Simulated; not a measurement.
# How long does r²SCAN take for Ba2C?

The system is a crystal of composition Ba2C. A run at the r²SCAN level (3 atoms, 6×6×6 k mesh) took 11 s, on 1 thread of an Intel Xeon Platinum 8259CL (Cascade Lake). Every run below took under five minutes.

Starting cell: 3 atoms, space group R-3m, edges of 7.353 Å, angles of 35.5°, 40.02 Å³ per atom. Relaxation of cell and atoms, computed with an electronic-structure code. Settings: plane waves to 420 eV with PAW; a 10×10×10 k mesh; no spin polarisation. LDA took 87 s on 1 thread of an Arm Neoverse V2. Result: relaxed volume 32.65 Å³/atom, no gap.

Another cell: 3 atoms, space group R-3m, edges of 8.055 Å, angles of 29°, 36.30 Å³ per atom. Single point with forces and stress, run with an electronic-structure code. Settings: plane waves to 500 eV with PAW; a 6×6×6 k mesh; no spin polarisation. r²SCAN took 11 s on 1 thread of an Intel Xeon Platinum 8259CL (Cascade Lake). Result: no gap, pressure 1.6 GPa, largest force 0.321 eV/Å.

The r²SCAN run was launched with `dft run input.yaml --threads 1 --pin off --max-ram 2560MiB --backend cpu --events-out ev --progress --plain --runs-dir out`.

Each time is the wall time of a single run on a host shared with other jobs, which makes it rough. The times of the program are those of a development build of December 2026. The results hold for the settings shown, and need not be converged.
